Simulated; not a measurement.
# How long does CCSD(T) take for Al2O?

Al2O has 3 atoms, and is taken here as neutral and with spin multiplicity 3, which need not be its ground state. A run at the CCSD(T)/def2-QZVPP level (197 basis functions) took 1.7 min, on 4 threads of an Arm Neoverse V2.

Neighbour distances: Al–Al 2.55 Å, Al–O 1.61 Å. Single points, run with an electronic-structure code.

| Method | Basis | Energy (hartree) | Correlation energy (hartree) | Dipole (D) | Wall time | Hardware | Notes |
| --- | --- | --- | --- | --- | --- | --- | --- |
| LDA | cc-pVDZ (50 functions) | −557.36471 | – | – | 3.7 s | 1 thread, Arm Neoverse V1 | unrestricted |
| PBE | cc-pVDZ (50 functions) | −559.66073 | – | – | 8.0 s | 1 thread, Arm Neoverse V1 | unrestricted |
| r²SCAN | cc-pVDZ (50 functions) | −559.91265 | – | 5.62 | 24 s | 1 thread, Arm Neoverse V1 | unrestricted; also forces |
| HF | cc-pVDZ (50 functions) | −558.61937 | – | – | 3.5 s | 1 thread, Arm Neoverse V1 | unrestricted |
| B3LYP | cc-pVDZ (50 functions) | −560.03639 | – | – | 3.0 s | 1 thread, Arm Neoverse V1 | unrestricted |
| PBE0 | cc-pVDZ (50 functions) | −559.69037 | – | 5.85 | 3.3 s | 1 thread, Arm Neoverse V1 | unrestricted; also forces |
| r²SCANh | cc-pVDZ (50 functions) | −559.90032 | – | – | 7.5 s | 1 thread, Arm Neoverse V1 | unrestricted |
| B2PLYP | cc-pVDZ (50 functions) | −559.70493 | – | – | 6.5 s | 1 thread, Arm Neoverse V1 | 11 frozen orbitals; unrestricted |
| MP2 | cc-pVDZ (50 functions) | −558.90593 | −0.28655 | – | 4.4 s | 1 thread, Arm Neoverse V1 | 11 frozen orbitals; unrestricted |
| RPA@PBE | cc-pVDZ (50 functions) | −559.05835 | −0.48030 | – | 10 s | 1 thread, Arm Neoverse V1 | 11 frozen orbitals; unrestricted |
| FIC-NEVPT4(SD)(6,6) | 6-31G (35 functions) | −558.74452 | – | – | 6.5 s | 1 thread, Arm Neoverse V1 | frozen core; restricted open-shell |
| CCSD | cc-pVDZ (50 functions) | −558.91532 | −0.29594 | – | 18 s | 1 thread, Arm Neoverse V1 | 11 frozen orbitals; unrestricted |
| CCSD(T) | cc-pVDZ (50 functions) | −558.93111 | −0.31174 | – | 22 s | 1 thread, Arm Neoverse V1 | 11 frozen orbitals; unrestricted; also forces |
| CCSD(T) | cc-pVTZ (98 functions) | −559.04725 | −0.38005 | – | 33 s | 1 × NVIDIA H100 + 2 threads, AMD EPYC 7R13 (Zen 3) | 11 frozen orbitals; unrestricted; also forces |
| CCSD(T) | def2-QZVPP (197 functions) | −559.08531 | −0.40203 | – | 1.7 min | 4 threads, Arm Neoverse V2 | 11 frozen orbitals; unrestricted |
| CCSDT(Q) | cc-pVDZ (50 functions) | −558.93618 | −0.31680 | – | 60 s | 1 thread, Arm Neoverse V1 | 11 frozen orbitals; unrestricted |

No ratio to PBE/cc-pVDZ is drawn for the higher levels, because of different hardware or settings or searches for a lower state. Some correlated runs don't start from the lowest Hartree–Fock determinant. CCSDT(Q)/cc-pVDZ lies 5.07 millihartree below CCSD(T)/cc-pVDZ. The T1 diagnostic reaches 0.055, so coupled cluster is less dependable here than usual.

The CCSD(T)/def2-QZVPP run was launched with `dft run in.yaml --threads 4 --pin off --events-out ev --progress --plain --max-ram 9574MiB`.

Times are wall-clock times, each measured once on a host shared with other jobs, which makes it rough. Other jobs may have used the GPU too. The times of the program are those of a development build of December 2026. Unless noted, its times include a search for a lower state from other starts. Results belong to these settings; their convergence is not shown here.
